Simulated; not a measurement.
# Timings for BSe: PBE, CCSD(T) and more

BSe has 2 atoms, and is taken here with a charge of +1 and with spin multiplicity 5, which need not be its ground state. A run at the CCSD(T)/def2-QZVPP level (146 basis functions) finished in 26 s, on 1 thread of an Arm Neoverse V2. Every run below took under a minute.

Neighbour distances: B–Se 1.93 Å. Single points, computed with an electronic-structure code. Settings: def2-QZVPP (146 functions). Hardware for each run: 1 thread of an Arm Neoverse V2.

| Method | Energy (hartree) | Correlation energy (hartree) | Wall time | Notes |
| --- | --- | --- | --- | --- |
| BLYP | −2425.91602 | – | 3.6 s | unrestricted |
| PBE | −2425.48346 | – | 3.4 s | unrestricted |
| B97M-V | −2425.45244 | – | 13 s | unrestricted |
| r²SCAN | −2425.86097 | – | 8.0 s | unrestricted |
| HF | −2424.11677 | – | 2.4 s | unrestricted |
| B3LYP | −2425.91792 | – | 3.8 s | unrestricted |
| PBE0 | −2425.56663 | – | 3.6 s | unrestricted |
| ωB97M-V | −2425.73407 | – | 11 s | unrestricted |
| B2PLYP | −2425.44599 | – | 6.5 s | 15 frozen orbitals; unrestricted |
| CCSD(T) | −2424.28217 | −0.17170 | 26 s | 15 frozen orbitals; restricted open-shell |

No ratio to PBE is drawn for the higher levels, because of different settings or searches for a lower state.

The CCSD(T) run was launched with `dft run in.yaml --threads 1 --pin off --events-out ev --progress --plain --max-ram 2393MiB`.

Each time is the wall time of a single run on a host shared with other jobs, which makes it rough. The times of the program are those of a development build of December 2026. Unless noted, its times include a search for a lower state from other starts. The results hold for the settings shown, and need not be converged.
